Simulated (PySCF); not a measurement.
# The cost of calculations on C6H10FNS

C6H10FNS (SMILES CSC(F)C(C)CC#N) has 19 atoms, and is taken here as neutral and with spin multiplicity 1. An NMR calculation at the PBE0/pcSseg-1 level (210 basis functions) took 69 s in PySCF, on 1 thread of an Arm Neoverse N1. Every run below took under five minutes.

Neighbour distances include: C–S 1.80 to 1.81 Å, C–F 1.38 Å, C–N 1.16 Å, C–C 1.46 to 1.54 Å. TDDFT calculation with polarisability, computed with PySCF 2.14.0 (with in-house routines). Settings: def2-SVPD (270 functions); density fitting; continuum solvent, acetone. ωB97X-D (6 singlets) took 2.2 min on 1 thread of an Arm Neoverse N1. Result: lowest singlet excitation 5.90 eV, HOMO–LUMO gap 10.83 eV.

The geometry is the same as above. NMR calculation, computed with PySCF 2.14.0 (with in-house routines). Settings: pcSseg-1 (210 functions); density fitting; continuum solvent, acetonitrile. PBE0 took 69 s on 1 thread of an Arm Neoverse N1. Result: mean C shielding 129.6 ppm, mean H shielding 28.87 ppm, HOMO–LUMO gap 7.42 eV.

Each time is the wall time of a single run on a shared host, where other jobs can slow it. Results belong to these settings; their convergence is not shown here.
